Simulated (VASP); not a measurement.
# What PBE and r²SCAN cost for AmSb2

The system is a crystal of composition AmSb2. A run at the r²SCAN level (3 atoms, 8×8×8 k mesh) took 8.7 min in VASP, with 4 MPI ranks on an Intel Xeon Platinum 8559C (Emerald Rapids).

Cell: 3 atoms, space group P-3m1, edges of 5.195, 5.195 and 4.860 Å, angles of 90°, 90° and 120°, 37.86 Å³ per atom. Single points with forces, stress, populations and fields on a grid, computed with VASP 6.6.1. Settings: an 8×8×8 k mesh; spin-polarised.

| Method | Basis | Gap (eV) | Pressure (GPa) | Largest force (eV/Å) | Net moment (μB) | Wall time | Hardware |
| --- | --- | --- | --- | --- | --- | --- | --- |
| PBE | PAW (Am, Sb), 500 eV | none | −5.9 | 0.058 | 1.22 | 53 min | 1 MPI rank, AMD EPYC 7R13 (Zen 3) |
| r²SCAN | PAW (Am, Sb), 800 eV | none | −5.4 | 0.060 | 7.00 | 8.7 min | 4 MPI ranks, Intel Xeon Platinum 8559C (Emerald Rapids) |

No ratio is drawn from the two times, since the runs differ in hardware and settings. The time of r²SCAN includes a first step with PBE, which took 4.5 min. A busy host probably lengthened the runs of PBE and r²SCAN.

Each step of the r²SCAN run was launched with `mpirun -np 4 vasp_std > vasp.out`.

Times are wall-clock times, each measured once on a shared host, where other jobs can slow it. Some runs may not have reached the lowest state. The results hold for the settings shown, and need not be converged.
